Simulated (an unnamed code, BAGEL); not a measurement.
# Timings for C2H5BGaN: HF and PBE0

C2H5BGaN has 10 atoms, and is taken here as neutral and with spin multiplicity 1. A geometry optimisation at the PBE0-D4/def2-TZVP level (202 basis functions) took 20 s in the unnamed code, on 4 threads of an AMD EPYC 9R45 (Zen 5). Every run below took under a minute.

Neighbour distances at the start include: Ga–N 2.23 Å, Ga–C 2.42 Å, Ga–B 2.14 Å, C–N 1.16 Å. Geometry optimisation, computed with the unnamed code. Settings: def2-TZVP (202 functions). PBE0-D4 took 20 s on 4 threads of an AMD EPYC 9R45 (Zen 5). Result: energy −2083.22315 hartree, dipole 4.13 D.

The geometry is the same as at the start above. Single point, run with BAGEL 1.2.2. Settings: def2-SVP (113 functions); density fitting with qzvpp-jkfit. HF took 19 s on 1 thread of an Intel Xeon at 2.5 GHz (Skylake/Cascade Lake). Result: energy −2080.58871 hartree, HOMO–LUMO gap 11.50 eV, dipole 5.16 D.

A busy host probably lengthened the run of HF.

The PBE0-D4/def2-TZVP run was launched with `dft run in.yaml --threads 4 --pin off --events-out ev --progress --plain --max-ram 10444MiB`.

Times are wall-clock times, each measured once on a shared host, where other jobs can slow it. The times of the unnamed code are those of a development build of December 2026. Unless noted, its times include a search for a lower state from other starts. The results hold for the settings shown, and need not be converged.
